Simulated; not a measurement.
# C5N2O5W at 3 levels of theory: results, times and hardware

C5N2O5W has 13 atoms, and is taken here with a charge of −1 and with spin multiplicity 2. A run at the PBE0-D4/def2-TZVP level (412 basis functions) needed 3.8 min, on 4 threads of an Arm Neoverse V2. Every run below took under five minutes.

Neighbour distances: W–N 2.13 Å, W–C 2.03 to 2.07 Å, N–N 1.13 Å, C–O 1.16 Å. Single points, run with an electronic-structure code. Settings: def2-TZVP (412 functions); unrestricted; no search from other starts; core potential. Each one ran with 4 threads of an Arm Neoverse V2.

| Method | Energy (hartree) | Wall time | Notes |
| --- | --- | --- | --- |
| PBE-D4 | −743.10440 | 3.4 min | started from an earlier run |
| r²SCAN-D4 | −743.45549 | 1.9 min | started from an earlier run |
| PBE0-D4 | −742.98366 | 3.8 min |  |

No ratio to PBE-D4 is drawn for r²SCAN-D4 or PBE0-D4, because of different settings or a start from an earlier run. The highest filled level lies above zero in at least one run, where the extra charge is then held only by the finite basis.

The PBE0-D4 run was launched with `dft run in.yaml --threads 4 --pin off --events-out ev --progress --plain --max-ram 6963MiB`.

Each time is the wall time of a single run on a shared host, where other jobs can slow it. The program was a development build of December 2026, and later builds may differ in speed. Results belong to these settings; their convergence is not shown here.
